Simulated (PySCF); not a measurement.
# What revPBE and PBE0 cost for C5H8F2O

C5H8F2O (SMILES FC(F)COC1CC1) has 16 atoms, and is taken here as neutral and with spin multiplicity 1. A TDDFT calculation at the PBE0/def2-SVPD level (233 basis functions) needed 52 s in PySCF, on 1 thread of an Arm Neoverse V1. Every run below took under a minute.

Neighbour distances: C–F 1.35 to 1.36 Å, C–O 1.40 Å, C–C 1.49 to 1.53 Å, C–H 1.08 to 1.10 Å. TDDFT calculation with polarisability and fields on a grid, run with PySCF 2.14.0 (with in-house routines). Settings: def2-SVPD (233 functions); density fitting. PBE0 (6 singlets and 2 triplets) took 52 s on 1 thread of an Arm Neoverse V1. Result: lowest singlet excitation 7.13 eV, HOMO–LUMO gap 8.39 eV.

Neighbour distances: C–F 1.35 to 1.36 Å, C–O 1.40 Å, C–C 1.49 to 1.53 Å, C–H 1.08 to 1.10 Å. NMR calculation with field gradients, computed with PySCF 2.14.0 (with in-house routines). Settings: pcSseg-1 (176 functions); density fitting. revPBE took 35 s on 1 thread of an Intel Xeon Platinum 8488C (Sapphire Rapids). Result: mean C shielding 125.4 ppm, mean H shielding 29.32 ppm, HOMO–LUMO gap 6.41 eV.

Times are wall-clock times, each measured once on a shared host, where other jobs can slow it. The results hold for the settings shown, and need not be converged.
